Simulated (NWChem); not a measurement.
# C3H5B: results and run times by method

C3H5B (SMILES B[C-]1[CH]C1) has 9 atoms, and is taken here with a charge of −1 and with spin multiplicity 2. A run at the PBE0/def2-SVP level (81 basis functions) needed 57 s in NWChem, on 1 thread of an Intel Xeon 6975P-C (Granite Rapids).

Neighbour distances: C–C 1.38 to 1.51 Å, B–C 1.46 Å, C–H 1.08 to 1.10 Å, B–H 1.21 Å. Single points with forces, run with NWChem 7.3.0. Settings: def2-SVP (81 functions); unrestricted. Hardware for each run: 1 thread of an Intel Xeon 6975P-C (Granite Rapids).

| Method | Energy (hartree) | Wall time |
| --- | --- | --- |
| HF | −140.96817 | 13 s |
| PBE0 | −141.79080 | 57 s |

No cost ratio is given, since the runs differ in settings. The highest filled level lies above zero in at least one run, where the extra charge is then held only by the finite basis.

The PBE0 run was launched with `nwchem c3h5b.nw > c3h5b.out`.

Each time is the wall time of a single run on a shared host, where other jobs can slow it. The results hold for the settings shown, and need not be converged.
